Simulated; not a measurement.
# Timings for C3H3O: HF and r²SCAN

C3H3O (SMILES [CH][CH].[CH][O]) has 7 atoms, and is taken here as neutral and with spin multiplicity 2. A run at the r²SCAN-D4/def2-SVP level (71 basis functions) took 2.6 s, on 1 thread of an Arm Neoverse V2. Every run below took under ten seconds.

Neighbour distances: C–O 1.18 Å, C–C 1.20 Å, C–H 1.05 to 1.10 Å. No bond of normal length joins CHO and C2H2, which come within 2.48 Å. Single points, run with an electronic-structure code. Settings: unrestricted. Each one ran with 1 thread of an Arm Neoverse V2.
- r²SCAN-D4 (def2-SVP, 71 functions; no search from other starts): 2.6 s; energy −190.91914 hartree
- HF (STO-3G, 23 functions): 0.32 s; energy −187.58699 hartree

No cost ratio is given, since the runs differ in settings. ⟨S²⟩ of the unrestricted determinant reaches 0.98, against 0.75 for a pure spin state.

The r²SCAN-D4/def2-SVP run was launched with `dft run input.yaml --threads 1 --pin off --max-ram 2610MiB --events-out events.jsonl --progress --plain --runs-dir runs`.

Times are wall-clock times, each measured once on a host shared with other jobs, which makes it rough. The program was a development build of December 2026, and later builds may differ in speed. Unless noted, its times include a search for a lower state from other starts. The results hold for the settings shown, and need not be converged.
